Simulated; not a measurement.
# What r²SCAN and CCSD(T) cost for GeSiH5SBr

GeSiH5SBr (SMILES [SiH3][GeH]([SH])[Br]) has 9 atoms, and is taken here as neutral and with spin multiplicity 1. A run at the CCSD(T)/def2-SVP level (125 basis functions) finished in 11 s, on 2 threads of an Intel Xeon 6975P-C (Granite Rapids). Every run below took under a minute.

Neighbour distances include: Ge–Br 2.36 Å, Ge–S 2.25 Å, Ge–Si 2.40 Å, Ge–H 1.54 Å. Single points, run with an electronic-structure code. Hardware for each run: 2 threads of an Intel Xeon 6975P-C (Granite Rapids).

| Method | Basis | Energy (hartree) | Correlation energy (hartree) | Wall time | Notes |
| --- | --- | --- | --- | --- | --- |
| MP2 | def2-TZVPP (250 functions) | −5338.09251 | −0.83218 | 6.0 s | 28 frozen orbitals |
| CCSD(T) | def2-SVP (125 functions) | −5337.18665 | −0.75124 | 11 s | 28 frozen orbitals |

No ratio is drawn from the two times, since the runs differ in settings.

Another geometry was used too. Neighbour distances include: Ge–Br 2.34 Å, Ge–S 2.25 Å, Ge–Si 2.39 Å, Ge–H 1.55 Å. Single point, run with an electronic-structure code. Settings: def2-SVP (125 functions); no search from other starts. r²SCAN-D4 took 1.4 s on 2 threads of an Intel Xeon 6975P-C (Granite Rapids). Result: energy −5341.06201 hartree, HOMO–LUMO gap 4.78 eV.

The CCSD(T)/def2-SVP run was launched with `dft run input.yaml --threads 2 --pin off --max-ram 5220MiB --events-out events.jsonl --progress --plain --runs-dir runs`.

Each time is the wall time of a single run on a shared host, where other jobs can slow it. The program was a development build of December 2026, and later builds may differ in speed. Unless noted, its times include a search for a lower state from other starts. Results belong to these settings; their convergence is not shown here.
